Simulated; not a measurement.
# Timings for CH5BOSi: PBE, CCSD(T) and more

CH5BOSi (SMILES BOC=[SiH2]) has 9 atoms, and is taken here as neutral and with spin multiplicity 1. A run at the CCSD(T)/def2-TZVPP level (205 basis functions) needed 73 s, on 2 threads of an Arm Neoverse V1. Every run below took under five minutes.

Neighbour distances include: Si–C 1.72 Å, C–O 1.37 Å, B–O 1.35 Å, Si–H 1.47 Å. Single points, run with an electronic-structure code. Settings: def2-TZVPP (205 functions). Each one ran with 2 threads of an Arm Neoverse V1.

| Method | Energy (hartree) | Correlation energy (hartree) | HOMO–LUMO gap (eV) | Wall time | Notes |
| --- | --- | --- | --- | --- | --- |
| PBE-D4 | −430.37064 | – | – | 2.4 s |  |
| r²SCAN-D4 | −430.58687 | – | – | 5.0 s |  |
| B3LYP-D4 | −430.73811 | – | – | 3.1 s |  |
| PBE0-D4 | −430.40562 | – | 4.79 | 3.2 s |  |
| ωB97M-V | −430.61014 | – | – | 10 s |  |
| CCSD(T) | −429.95986 | −0.68723 | – | 73 s | 8 frozen orbitals |

On like hardware and at like settings, r²SCAN-D4 took about 2.1 times as long as PBE-D4, ωB97M-V about 4.2 times and CCSD(T) about 31 times.

The CCSD(T) run was launched with `dft run in.yaml --threads 2 --pin off --events-out ev --progress --plain --max-ram 4352MiB`.

Times are wall-clock times, each measured once on a host shared with other jobs, which makes it rough. The program was a development build of December 2026, and later builds may differ in speed. Unless noted, its times include a search for a lower state from other starts. Results belong to these settings; their convergence is not shown here.
